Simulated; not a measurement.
The cost of calculations on Li2Al3

Li2Al3 has 5 atoms, and is taken here with a charge of −1 and with spin multiplicity 1. A run at the CCSD(T)/def2-TZVPPD level (188 basis functions) took 76 s, on 4 threads of an Arm Neoverse N1, building on an earlier run. Every run below took under five minutes.

Neighbour distances: Al–Al 2.48 to 2.49 Å, Li–Al 2.63 to 2.97 Å. Single points, computed with an electronic-structure code. Settings: no search from other starts; started from an earlier run. Each one ran with 4 threads of an Arm Neoverse N1.

Method     Basis                        Energy (hartree)  Correlation energy (hartree)  HOMO–LUMO gap (eV)  Wall time  Notes
PBE-D4     def2-TZVPD (163 functions)   −741.90917        –                             0.42                3.0 s      also forces
B97M-V     def2-TZVPD (163 functions)   −742.20960        –                             0.36                11 s
r²SCAN-D4  def2-TZVPD (163 functions)   −742.24681        –                             0.55                6.0 s
PBE0-D4    def2-TZVPD (163 functions)   −741.96251        –                             1.23                5.5 s
ωB97X-V    def2-TZVPD (163 functions)   −742.15088        –                             3.54                32 s
CCSD(T)    def2-TZVPPD (188 functions)  −740.99553        −0.41081                      –                   76 s       15 frozen orbitals

No ratio to PBE-D4/def2-TZVPD is drawn for the higher levels, since the runs differ in settings. The highest filled level lies above zero in at least one run, where the extra charge is then held only by the finite basis. The T1 diagnostic reaches 0.064, so coupled cluster is less dependable here than usual.

The CCSD(T)/def2-TZVPPD run was launched with:
    dft run in.yaml --threads 4 --pin off --events-out ev --progress --plain --max-ram 3916MiB

Times are wall-clock times, each measured once on a host shared with other jobs, which makes it rough. The times of the program are those of a development build of December 2026. The results hold for the settings shown, and need not be converged.
